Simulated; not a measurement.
# How long does CCSD(T) take for BN2H4OCl?

BN2H4OCl has 9 atoms, and is taken here as neutral and with spin multiplicity 1. A run at the CCSD(T)/pcseg-1 level (94 basis functions) took 20 s, on 1 thread of an Intel Xeon at 2.5 GHz (Skylake/Cascade Lake). Every run below took under a minute.

Neighbour distances include: B–Cl 1.72 Å, N–N 1.42 Å, B–O 1.21 Å, B–N 1.91 Å. Single points, run with an electronic-structure code. Settings: pcseg-1 (94 functions). Each one ran with 1 thread of an Intel Xeon at 2.5 GHz (Skylake/Cascade Lake).

| Method | Energy (hartree) | Correlation energy (hartree) | Wall time | Notes |
| --- | --- | --- | --- | --- |
| PBE | −671.75113 | – | 3.9 s |  |
| SVWN5 | −669.00133 | – | 2.3 s |  |
| HF | −670.22809 | – | 2.7 s |  |
| B3LYP-D4 | −672.21411 | – | 3.9 s |  |
| HSE06-D3(BJ) | −671.77191 | – | 4.8 s |  |
| ωB97M-V | −672.07625 | – | 14 s |  |
| B2PLYP | −671.82073 | – | 7.8 s | 9 frozen orbitals |
| MP2 | −670.98082 | −0.75272 | 3.3 s | 9 frozen orbitals |
| RPA@PBE | −671.33979 | −1.15040 | 6.9 s | 9 frozen orbitals |
| CCSD(T) | −671.03318 | −0.80509 | 20 s | 9 frozen orbitals |

With matching settings and hardware, ωB97M-V took about 3.5 times as long as PBE, B2PLYP about 2.0 times and RPA@PBE about 1.8 times. No ratio to PBE is drawn for MP2 or CCSD(T), since the runs differ in settings. MP2 gives 93 % of the correlation energy of CCSD(T).

The CCSD(T) run was launched with `dft run in.yaml --threads 1 --pin off --max-ram 2610MiB --events-out events.jsonl --progress --plain --runs-dir runs`.

Each time is the wall time of a single run on a shared host, where other jobs can slow it. The times of the program are those of a development build of December 2026. Unless noted, its times include a search for a lower state from other starts. The results hold for the settings shown, and need not be converged.
